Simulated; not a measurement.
Timings for CH4SSe: PBE, CCSD(T) and more

CH4SSe has 7 atoms, and is taken here as neutral and with spin multiplicity 1. A run at the CCSD(T)/def2-TZVPP level (177 basis functions) needed 62 s, on 2 threads of an Arm Neoverse V1. Every run below took under five minutes.

Neighbour distances include: Se–S 2.42 Å, C–Se 1.77 Å, Se–H 1.47 Å, S–H 1.34 Å. Single points, run with an electronic-structure code. Settings: def2-TZVPP (177 functions). Each one ran with 2 threads of an Arm Neoverse V1.

Method     Energy (hartree)  Correlation energy (hartree)  HOMO–LUMO gap (eV)  Wall time  Notes
PBE-D4     −2839.63083       –                             –                   2.1 s
r²SCAN-D4  −2840.14567       –                             –                   4.5 s
B3LYP-D4   −2840.27230       –                             –                   3.0 s
PBE0-D4    −2839.73555       –                             4.44                3.0 s
ωB97M-V    −2840.00962       –                             –                   10 s
CCSD(T)    −2838.20639       −0.71572                      –                   62 s       15 frozen orbitals

On like hardware and at like settings, r²SCAN-D4 took about 2.2 times as long as PBE-D4, ωB97M-V about 4.9 times and CCSD(T) about 30 times.

The CCSD(T) run was launched with:
    dft run in.yaml --threads 2 --pin off --events-out ev --progress --plain --max-ram 4352MiB

Each time is the wall time of a single run on a host shared with other jobs, which makes it rough. The program was a development build of December 2026, and later builds may differ in speed. Unless noted, its times include a search for a lower state from other starts. Results belong to these settings; their convergence is not shown here.
